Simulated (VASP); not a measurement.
# How long does r²SCAN take for ZnIn3?

The system is a crystal of composition ZnIn3. A run at the r²SCAN level (4 atoms, 5×5×5 k mesh) finished in 1.7 min in VASP, with 1 MPI rank on an Intel Xeon Platinum 8488C (Sapphire Rapids).

Cell: 4 atoms, space group Fm-3m, edges of 5.219 Å, angles of 60°, 25.14 Å³ per atom. Single points, computed with VASP 6.6.1. Settings: plane waves to 520 eV with PAW (In_d, Zn); no spin polarisation.
- PBE (5×5×5 mesh): 20 s with 1 MPI rank on an Intel Xeon Platinum 8559C (Emerald Rapids); no gap, pressure 0.2 GPa
- PBEsol (6×6×6 mesh): 42 s with 1 MPI rank on an Intel Xeon Platinum 8375C (Ice Lake); no gap, pressure −3.0 GPa
- r²SCAN (5×5×5 mesh): 1.7 min with 1 MPI rank on an Intel Xeon Platinum 8488C (Sapphire Rapids); no gap, pressure −1.6 GPa

No ratio to PBE is drawn for r²SCAN, since the runs differ in hardware and settings. The time of r²SCAN includes a first step with PBE, which took 21 s.

Each step of the r²SCAN run was launched with `mpirun -np 1 vasp_std > vasp.out`.

Each time is the wall time of a single run on a shared host, where other jobs can slow it. The results hold for the settings shown, and need not be converged.
